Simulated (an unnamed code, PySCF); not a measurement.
# Al2H4Cl2 at 14 levels of theory: results, times and hardware

Al2H4Cl2 has 8 atoms, and is taken here as neutral and with spin multiplicity 1. A run at the CCSD(T)/def2-TZVPP level (224 basis functions) finished in 45 s in the unnamed code, on 4 threads of an Intel Xeon Platinum 8259CL (Cascade Lake), building on an earlier run.

Neighbour distances: Al–Cl 2.32 Å, Al–H 1.58 Å. Single points, run with the unnamed code. Settings: no search from other starts. Hardware for each run: 4 threads of an Intel Xeon Platinum 8259CL (Cascade Lake).

| Method | Basis | Energy (hartree) | Correlation energy (hartree) | HOMO–LUMO gap (eV) | Wall time | Notes |
| --- | --- | --- | --- | --- | --- | --- |
| LDA | def2-TZVP (172 functions) | −1402.72569 | – | 5.12 | 1.3 s | started from an earlier run |
| PBE-D4 | def2-TZVP (172 functions) | −1407.19208 | – | 5.38 | 2.3 s | started from an earlier run |
| r²SCAN-D3(BJ) | 6-31++G** (112 functions) | −1407.63009 | – | – | 2.3 s | also forces |
| HF | STO-3G (40 functions) | −1389.73676 | – | 18.61 | 0.25 s |  |
| PBE0-D4 | def2-TZVP (172 functions) | −1407.32005 | – | 7.45 | 3.1 s | started from an earlier run |
| r²SCAN0-D4 | def2-TZVP (172 functions) | −1407.72451 | – | 7.90 | 4.8 s | started from an earlier run |
| ωB97M-V | def2-TZVP (172 functions) | −1407.76397 | – | 11.27 | 8.0 s | started from an earlier run |
| PBE-QIDH | def2-TZVP (172 functions) | −1406.96928 | – | – | 4.8 s | 20 frozen orbitals; started from an earlier run |
| MP2 | def2-TZVP (172 functions) | −1405.89750 | −0.53848 | – | 2.6 s | 20 frozen orbitals; started from an earlier run |
| RPA@PBE | def2-TZVP (172 functions) | −1406.26682 | −0.96183 | – | 3.8 s | 20 frozen orbitals; started from an earlier run |
| CCSD(T) | def2-TZVPP (224 functions) | −1406.00180 | −0.64146 | – | 45 s | 20 frozen orbitals; started from an earlier run |

No ratio to PBE-D4/def2-TZVP is drawn for the higher levels, because of different settings or a start from an earlier run.

Another geometry was used too. Neighbour distances: Al–Cl 2.30 Å, Al–H 1.57 Å. Single points with forces, run with PySCF 2.14.0. Hardware for each run: 1 thread of an Intel Xeon at 2.5 GHz (Skylake/Cascade Lake).

| Method | Basis | Energy (hartree) | HOMO–LUMO gap (eV) |
| --- | --- | --- | --- |
| PBE | 3-21G (60 functions) | −1399.97333 | 5.49 |
| TPSS | 6-31+G* (96 functions) | −1407.82345 | 5.91 |
| HF | def2-SVP (92 functions) | −1404.87809 | 13.75 |
| PBE0 | def2-SVP (92 functions) | −1406.82753 | 7.57 |

The CCSD(T)/def2-TZVPP run was launched with `dft run in.yaml --threads 4 --pin off --events-out ev --progress --plain --max-ram 3916MiB`.

Each time is the wall time of a single run on a shared host, where other jobs can slow it. The unnamed code was a development build of December 2026, and later builds may differ in speed. The results hold for the settings shown, and need not be converged.
